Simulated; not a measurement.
# C2H6ClInN at 2 levels of theory: results, times and hardware

C2H6ClInN has 11 atoms, and is taken here with a charge of −1 and with spin multiplicity 1. A run at the B2PLYP/x2c-TZVPPall level (279 basis functions) needed 19 s, on one NVIDIA H100 GPU and 2 threads of an AMD EPYC 7R13 (Zen 3). Every run below took under a minute.

Neighbour distances include: In–Cl 2.41 Å, In–N 2.39 Å, C–N 1.26 to 1.44 Å, In–H 1.76 Å. Single points with forces, run with an electronic-structure code.

| Method | Basis | Energy (hartree) | Wall time | Hardware | Notes |
| --- | --- | --- | --- | --- | --- |
| revPBE | def2-SVPD (167 functions) | −784.64554 | 3.8 s | 2 threads, AMD EPYC 7R13 (Zen 3) | core potential |
| B2PLYP | x2c-TZVPPall (279 functions) | −6476.56089 | 19 s | 1 × NVIDIA H100 + 2 threads, AMD EPYC 7R13 (Zen 3) | 26 frozen orbitals |

No ratio is drawn from the two times, since the runs differ in hardware and settings.

The B2PLYP/x2c-TZVPPall run was launched with `dft run in.yaml --threads 2 --pin off --events-out ev --progress --plain --max-ram 22528MiB --backend cuda --devices 0, --max-vram 18GiB`.

Each time is the wall time of a single run on a host shared with other jobs, which makes it rough. Other jobs may have used the GPU too. The times of the program are those of a development build of December 2026. Unless noted, its times include a search for a lower state from other starts. Results belong to these settings; their convergence is not shown here.
